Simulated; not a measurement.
# Timings for C2H7FGe: r²SCAN, CCSD(T) and more

C2H7FGe (SMILES C[CH2][GeH2][F]) has 11 atoms, and is taken here as neutral and with spin multiplicity 1. A run at the CCSD(T)/def2-SVP level (109 basis functions) needed 14 s, on 2 threads of an Arm Neoverse V2.

Neighbour distances include: Ge–F 1.76 Å, Ge–C 1.96 Å, C–C 1.53 Å, Ge–H 1.54 Å. Single points, run with an electronic-structure code. Each run used 2 threads of an Arm Neoverse V2.

| Method | Basis | Energy (hartree) | Correlation energy (hartree) | HOMO–LUMO gap (eV) | Dipole (D) | Wall time | Notes |
| --- | --- | --- | --- | --- | --- | --- | --- |
| PBE0 | def2-TZVPD (231 functions) | −2256.92352 | – | 8.35 | 2.67 | 9.0 s | also forces |
| MP2 | def2-TZVPP (239 functions) | −2255.59878 | −0.86754 | – | – | 6.0 s | 12 frozen orbitals |
| CCSD(T) | def2-SVP (109 functions) | −2255.01613 | −0.76586 | – | – | 14 s | 12 frozen orbitals |

No ratio to PBE0/def2-TZVPD is drawn for MP2/def2-TZVPP or CCSD(T)/def2-SVP, since the runs differ in settings.

Another geometry was used too. Neighbour distances include: Ge–F 1.76 Å, Ge–C 1.98 Å, C–C 1.52 Å, Ge–H 1.51 Å. Single point, computed with an electronic-structure code. Settings: def2-SVP (109 functions); no search from other starts. r²SCAN-D4 took 1.8 s on 2 threads of an Arm Neoverse V2. Result: energy −2256.80083 hartree.

The CCSD(T)/def2-SVP run was launched with `dft run input.yaml --threads 2 --pin off --max-ram 4350MiB --events-out events.jsonl --progress --plain --runs-dir runs`.

Each time is the wall time of a single run on a host shared with other jobs, which makes it rough. The program was a development build of December 2026, and later builds may differ in speed. Unless noted, its times include a search for a lower state from other starts. Results belong to these settings; their convergence is not shown here.
